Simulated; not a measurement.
# C19H33ClOSi at 3 levels of theory: results, times and hardware

C19H33ClOSi has 55 atoms, and is taken here with a charge of −1 and with spin multiplicity 2. A run at the PBE0-D4/def2-TZVP level (892 basis functions) finished in 15 s, on one NVIDIA H100 GPU and 2 threads of an AMD EPYC 7R13 (Zen 3).

Neighbour distances include: Si–Cl 2.11 Å, Si–C 1.88 to 1.89 Å, C–O 1.36 to 1.43 Å, C–C 1.40 to 1.54 Å. Single points, computed with an electronic-structure code. Settings: def2-TZVP (892 functions); unrestricted; no search from other starts; density fitting. Each run used one NVIDIA H100 GPU and 2 threads of an AMD EPYC 7R13 (Zen 3).

| Method | Energy (hartree) | Wall time | Notes |
| --- | --- | --- | --- |
| PBE-D4 | −1567.79985 | 10 s | started from an earlier run |
| PBE0-D4 | −1567.96309 | 15 s |  |
| ωB97M-V | −1568.71739 | 23 s | started from an earlier run |

No ratio to PBE-D4 is drawn for PBE0-D4 or ωB97M-V, because of different settings or a start from an earlier run. The highest filled level lies above zero in at least one run, where the extra charge is then held only by the finite basis.

The PBE0-D4 run was launched with `dft run in.yaml --threads 2 --pin off --events-out ev --progress --plain --max-ram 32768MiB --backend cuda --devices 0, --max-vram 18GiB`.

Each time is the wall time of a single run on a host shared with other jobs, which makes it rough. Other jobs may have used the GPU too. The program was a development build of December 2026, and later builds may differ in speed. The results hold for the settings shown, and need not be converged.
